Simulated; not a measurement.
# The cost of calculations on Au4H6

Au4H6 has 10 atoms, and is taken here with a charge of −1 and with spin multiplicity 2. A run at the RPA@PBE/def2-TZVPD level (226 basis functions) finished in 28 s, on 4 threads of an Arm Neoverse V1, building on an earlier run. Every run below took under a minute.

Neighbour distances: Au–Au 2.73 to 2.94 Å, Au–H 1.60 to 1.86 Å. Single points, run with an electronic-structure code. Settings: def2-TZVPD (226 functions); unrestricted; no search from other starts; core potential; started from an earlier run. Each run used 4 threads of an Arm Neoverse V1.

| Method | Energy (hartree) | Correlation energy (hartree) | Wall time | Notes |
| --- | --- | --- | --- | --- |
| PBE-D4 | −546.84635 | – | 10 s | also forces |
| revPBE-D4 | −547.04464 | – | 9.0 s |  |
| r²SCAN-D4 | −546.92049 | – | 23 s |  |
| PBE0-D4 | −546.64362 | – | 19 s |  |
| ωB97M-V | −546.26526 | – | 53 s |  |
| B2PLYP | −545.86223 | – | 26 s | no frozen orbitals |
| MP2 | −544.60075 | −1.97202 | 17 s | no frozen orbitals |
| RPA@PBE | −545.06321 | −2.54029 | 28 s | no frozen orbitals |

No ratio to PBE-D4 is drawn for the higher levels, since the runs differ in settings.

The RPA@PBE run was launched with `dft run in.yaml --threads 4 --pin off --events-out ev --progress --plain --max-ram 4787MiB`.

Each time is the wall time of a single run on a shared host, where other jobs can slow it. The times of the program are those of a development build of December 2026. The results hold for the settings shown, and need not be converged.
